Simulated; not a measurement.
# What r²SCAN and CCSD(T) cost for CH7F3N2Si2

CH7F3N2Si2 (SMILES N[SiH2]N([SiH3])C(F)(F)F) has 15 atoms, and is taken here as neutral and with spin multiplicity 1. A run at the CCSD(T)/def2-SVP level (155 basis functions) needed 2.4 min, on 2 threads of an Intel Xeon at 2.5 GHz (Skylake/Cascade Lake). Every run below took under five minutes.

Neighbour distances include: Si–N 1.72 to 1.79 Å, C–F 1.34 to 1.35 Å, C–N 1.39 Å, Si–H 1.48 to 1.49 Å. Single points, computed with an electronic-structure code. Each one ran with 2 threads of an Intel Xeon at 2.5 GHz (Skylake/Cascade Lake).

| Method | Basis | Energy (hartree) | Correlation energy (hartree) | Wall time | Notes |
| --- | --- | --- | --- | --- | --- |
| MP2 | def2-TZVPP (368 functions) | −1028.91435 | −1.56868 | 48 s | 16 frozen orbitals |
| CCSD(T) | def2-SVP (155 functions) | −1027.88538 | −1.30078 | 2.4 min | 16 frozen orbitals |

No ratio is drawn from the two times, since the runs differ in settings.

Another geometry was used too. Neighbour distances include: Si–N 1.71 to 1.76 Å, C–F 1.35 to 1.38 Å, C–N 1.35 Å, Si–H 1.45 to 1.46 Å. Single point, run with an electronic-structure code. Settings: def2-SVP (155 functions); no search from other starts. r²SCAN-D4 took 7.2 s on 2 threads of an Intel Xeon at 2.5 GHz (Skylake/Cascade Lake). Result: energy −1029.62736 hartree, HOMO–LUMO gap 6.32 eV.

The CCSD(T)/def2-SVP run was launched with `dft run input.yaml --threads 2 --pin off --max-ram 5220MiB --events-out events.jsonl --progress --plain --runs-dir runs`.

Each time is the wall time of a single run on a shared host, where other jobs can slow it. The times of the program are those of a development build of December 2026. Unless noted, its times include a search for a lower state from other starts. Results belong to these settings; their convergence is not shown here.
